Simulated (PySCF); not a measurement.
# C5H7FO2: results and run times by method

C5H7FO2 (SMILES CC=C(F)C(=O)OC) has 15 atoms, and is taken here as neutral and with spin multiplicity 1. A run at the PBE0/def2-SVP level (147 basis functions) took 8.2 s in PySCF, on 1 thread of an Arm Neoverse V1.

Neighbour distances: C–F 1.35 Å, C–O 1.21 to 1.42 Å, C–C 1.33 to 1.48 Å, C–H 1.08 to 1.09 Å. NMR calculation, run with PySCF 2.14.0 (with in-house routines). Settings: pcSseg-1 (171 functions); density fitting; continuum solvent, acetone. B97-2 took 19 s on 1 thread of an Arm Neoverse V1. Result: mean C shielding 82.2 ppm, mean H shielding 28.13 ppm, HOMO–LUMO gap 6.05 eV.

The geometry is the same as above. Single point, run with PySCF 2.14.0 (with in-house routines). Settings: def2-SVP (147 functions); density fitting; continuum solvent, acetone. PBE0 took 8.2 s on 1 thread of an Arm Neoverse V1. Result: energy −444.21344 hartree, HOMO–LUMO gap 6.37 eV, dipole 0.49 D.

Times are wall-clock times, each measured once on a host shared with other jobs, which makes it rough. The results hold for the settings shown, and need not be converged.
